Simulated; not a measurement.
Timings for B2N2H6Cl2: BLYP, CCSD(T) and more

B2N2H6Cl2 (SMILES Cl[BH-]1[NH2+][BH-](Cl)[NH2+]1) has 12 atoms, and is taken here as neutral and with spin multiplicity 1. A run at the CCSD(T)/def2-TZVPP level (292 basis functions) needed 6.5 min, on 4 threads of an Arm Neoverse V1.

Neighbour distances: B–Cl 1.83 Å, B–N 1.59 Å, N–H 1.01 to 1.02 Å, B–H 1.20 Å. Single points, computed with an electronic-structure code. Hardware for each run: 4 threads of an Arm Neoverse V1.

Method     Basis                         Energy (hartree)  Correlation energy (hartree)  HOMO–LUMO gap (eV)  Dipole (D)  Wall time  Notes
BLYP-D4    def2-TZVPP (292 functions)    −1083.44225       –                             6.11                –           3.2 s
revPBE-D4  def2-TZVPP (292 functions)    −1083.31450       –                             6.26                –           3.0 s
B97M-V     def2-TZVPP (292 functions)    −1083.27018       –                             6.86                –           13 s
r²SCAN-D4  def2-TZVPP (292 functions)    −1083.35306       –                             7.22                1.52        7.0 s      also forces
BHLYP-D4   def2-TZVPP (292 functions)    −1083.42841       –                             10.30               –           5.5 s
HSE06-D4   def2-TZVPP (292 functions)    −1082.99136       –                             7.66                –           5.5 s
PBE0-D4    def2-TZVPP (292 functions)    −1083.01700       –                             8.43                –           4.8 s
B2PLYP     def2-TZVPP (292 functions)    −1083.10461       –                             –                   –           8.5 s      14 frozen orbitals
MP2        ANO-RCC-VTZP (272 functions)  −1085.00435       −1.04623                      –                   –           5.4 min    14 frozen orbitals; also forces
RPA@PBE    def2-TZVPP (292 functions)    −1082.67644       −1.69519                      –                   –           7.5 s      14 frozen orbitals
CCSD(T)    def2-TZVPP (292 functions)    −1082.18363       −1.14195                      –                   –           6.5 min    14 frozen orbitals

On like hardware and at like settings, B2PLYP/def2-TZVPP took about 2.7 times as long as BLYP-D4/def2-TZVPP, RPA@PBE/def2-TZVPP about 2.4 times and CCSD(T)/def2-TZVPP about 120 times. No ratio to BLYP-D4/def2-TZVPP is drawn for r²SCAN-D4/def2-TZVPP or MP2/ANO-RCC-VTZP, since the runs differ in settings.

The CCSD(T)/def2-TZVPP run was launched with:
    dft run in.yaml --threads 4 --pin off --events-out ev --progress --plain --max-ram 11315MiB

Each time is the wall time of a single run on a shared host, where other jobs can slow it. The times of the program are those of a development build of December 2026. Unless noted, its times include a search for a lower state from other starts. The results hold for the settings shown, and need not be converged.
